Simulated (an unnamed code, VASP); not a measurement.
# CaCu2Cl4 at 2 levels of theory: results, times and hardware

The system is a crystal of composition CaCu2Cl4. A relaxation of cell and atoms at the r²SCAN+rVV10 level (7 atoms, 4×4×4 k mesh) finished in 81 s in the unnamed code, on 4 threads of an Intel Xeon at 2.5 GHz (Skylake/Cascade Lake).

Starting cell: 7 atoms, space group P-42m, edges of 5.378, 5.378 and 5.819 Å, angles of 90°, 24.04 Å³ per atom. Relaxation of cell and atoms, run with the unnamed code. Settings: plane waves to 500 eV with PAW; a 4×4×4 k mesh; no spin polarisation. r²SCAN+rVV10 took 81 s on 4 threads of an Intel Xeon at 2.5 GHz (Skylake/Cascade Lake). Result: relaxed volume 24.06 Å³/atom, gap 2.00 eV.

The cell is the same as at the start above. Single point with forces and stress, run with VASP 6.6.1. Settings: plane waves to 600 eV with PAW (Ca_sv, Cl, Cu); a 4×4×4 k mesh; no spin polarisation; PBEsol. Result: gap 1.68 eV, pressure 0.2 GPa, largest force 0.025 eV/Å.

The r²SCAN+rVV10 run was launched with `dft run input.yaml --threads 4 --pin off --max-ram 4608MiB --backend cpu --events-out ev --progress --plain --runs-dir out`.

Each time is the wall time of a single run on a shared host, where other jobs can slow it. The times of the unnamed code are those of a development build of December 2026. Gaps are read on the k mesh, which can miss the band edges. Results belong to these settings; their convergence is not shown here.
